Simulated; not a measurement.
SnSiH4OCl4 at 10 levels of theory: results, times and hardware

SnSiH4OCl4 has 11 atoms, and is taken here as neutral and with spin multiplicity 1. A run at the CCSD(T)/def2-TZVPP level took 13 s, on one NVIDIA H100 GPU and 2 threads of an AMD EPYC 7R13 (Zen 3).

Neighbour distances include: Sn–Cl 2.33 to 2.35 Å, Sn–O 2.38 Å, Si–O 1.71 Å, Si–H 1.48 to 1.49 Å. Single points, run with an electronic-structure code. Settings: def2-TZVPP; core potential.

Method     Energy (hartree)  Dipole (D)  Wall time  Hardware                                            Notes
LDA        −2414.54231       4.38        2.2 s      8 threads, AMD EPYC 7R43 (Zen 3)                    also forces
PBE-D4     −2421.56831       4.36        2.9 s      8 threads, AMD EPYC 7R43 (Zen 3)                    also forces
B97M-V     −2421.98171       4.39        8.5 s      8 threads, AMD EPYC 7R43 (Zen 3)                    also forces
r²SCAN-D4  −2422.45151       4.52        5.2 s      8 threads, AMD EPYC 7R43 (Zen 3)                    also forces
B3LYP-D4   −2422.72269       4.53        7.0 s      8 threads, AMD EPYC 7R43 (Zen 3)                    also forces
PBE0-D4    −2421.75445       4.56        7.0 s      8 threads, AMD EPYC 7R43 (Zen 3)                    also forces
ωB97M-V    −2422.36629       4.59        13 s       8 threads, AMD EPYC 7R43 (Zen 3)                    also forces
PBE-QIDH   −2421.12318       –           7.2 s      8 threads, AMD EPYC 7R43 (Zen 3)
MP2        −2419.24783       –           5.7 s      8 threads, AMD EPYC 7R43 (Zen 3)
CCSD(T)    −2419.37896       –           13 s       1 × NVIDIA H100 + 2 threads, AMD EPYC 7R13 (Zen 3)

At the same numerical settings on the same kind of machine, r²SCAN-D4 took about 1.8 times as long as PBE-D4, and ωB97M-V about 4.3 times. No ratio to PBE-D4 is drawn for PBE-QIDH, MP2 or CCSD(T), since the runs differ in hardware or settings.

The MP2 run was launched with:
    dft run input.yaml --threads 8 --pin off --max-ram 18432MiB --backend cpu --events-out ev --progress --plain --runs-dir out

Times are wall-clock times, each measured once on a shared host, where other jobs can slow it. Other jobs may have used the GPU too. The times of the program are those of a development build of December 2026. Unless noted, its times include a search for a lower state from other starts. Results belong to these settings; their convergence is not shown here.
